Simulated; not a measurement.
What LDA and CCSD(T) cost for ZnAlB2H5

ZnAlB2H5 has 9 atoms, and is taken here as neutral and with spin multiplicity 1. A run at the CCSD(T)/def2-TZVPP level (238 basis functions) finished in 13 min, on 2 threads of an Arm Neoverse V1.

Neighbour distances include: Zn–Al 2.52 Å, Zn–B 2.24 to 2.36 Å, B–B 1.53 Å, Al–H 1.60 Å. Single points, run with an electronic-structure code. Hardware for each run: 2 threads of an Arm Neoverse V1.

Method     Basis                       Energy (hartree)  Correlation energy (hartree)  HOMO–LUMO gap (eV)  Dipole (D)  Wall time  Notes
LDA        def2-TZVPP (238 functions)  −2069.90502       –                             1.94                –           2.7 s
BLYP-D4    def2-TZVPP (238 functions)  −2074.53635       –                             1.96                –           4.8 s
B97M-V     def2-TZVPP (238 functions)  −2074.08487       –                             2.28                –           22 s
r²SCAN-D4  def2-TZVPP (238 functions)  −2074.38715       –                             2.37                1.28        10 s       also forces
HSE06-D4   def2-TZVPP (238 functions)  −2074.01692       –                             2.89                –           7.5 s
PBE0-D4    def2-TZVPP (238 functions)  −2074.02936       –                             3.63                –           7.5 s
ωB97X-V    def2-TZVPP (238 functions)  −2074.24342       –                             7.55                –           17 s
PBE-QIDH   def2-TZVPP (238 functions)  −2073.67307       –                             –                   –           12 s       16 frozen orbitals
MP2        def2-QZVPP (434 functions)  −2072.83195       −0.85126                      –                   –           51 s       16 frozen orbitals
RPA@PBE    def2-TZVPP (238 functions)  −2073.08116       −1.22278                      –                   –           9.0 s      16 frozen orbitals
CCSD(T)    def2-TZVPP (238 functions)  −2072.75560       −0.82516                      –                   –           13 min     16 frozen orbitals

At the same numerical settings on the same kind of machine, PBE-QIDH/def2-TZVPP took about 4.2 times as long as LDA/def2-TZVPP, RPA@PBE/def2-TZVPP about 3.3 times and CCSD(T)/def2-TZVPP about 280 times. No ratio to LDA/def2-TZVPP is drawn for r²SCAN-D4/def2-TZVPP or MP2/def2-QZVPP, since the runs differ in settings.

The CCSD(T)/def2-TZVPP run was launched with:
    dft run in.yaml --threads 2 --pin off --events-out ev --progress --plain --max-ram 4352MiB

Times are wall-clock times, each measured once on a shared host, where other jobs can slow it. The times of the program are those of a development build of December 2026. Unless noted, its times include a search for a lower state from other starts. The results hold for the settings shown, and need not be converged.
